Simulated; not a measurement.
# Rb2TeBr6: results and run times by method

The system is a crystal of composition Rb2TeBr6. A relaxation of cell and atoms at the r²SCAN+rVV10 level (9 atoms, 6×6×6 k mesh) needed 2.0 min, on 4 threads of an Arm Neoverse V1. Every run below took under five minutes.

Starting cell: 9 atoms, space group P-3m1, edges of 7.524, 7.524 and 6.373 Å, angles of 90°, 90° and 120°, 34.72 Å³ per atom. Relaxation of cell and atoms, run with an electronic-structure code. Settings: plane waves to 500 eV with PAW; a 6×6×6 k mesh; no spin polarisation. r²SCAN+rVV10 took 2.0 min on 4 threads of an Arm Neoverse V1. Result: relaxed volume 33.96 Å³/atom, gap 2.06 eV.

Starting cell: 9 atoms, space group P-3m1, edges of 7.835, 7.835 and 6.033 Å, angles of 90°, 90° and 120°, 35.64 Å³ per atom. Relaxation of cell and atoms, computed with an electronic-structure code. Settings: plane waves to 420 eV with PAW; a 6×6×4 k mesh; no spin polarisation. PBEsol took 48 s on 4 threads of an Arm Neoverse V1. Result: relaxed volume 34.72 Å³/atom, gap 1.87 eV.

The r²SCAN+rVV10 run was launched with `dft run input.yaml --threads 4 --pin off --max-ram 4608MiB --backend cpu --events-out ev --progress --plain --runs-dir out`.

Times are wall-clock times, each measured once on a shared host, where other jobs can slow it. The times of the program are those of a development build of December 2026. Gaps are read on the k mesh, which can miss the band edges. The results hold for the settings shown, and need not be converged.
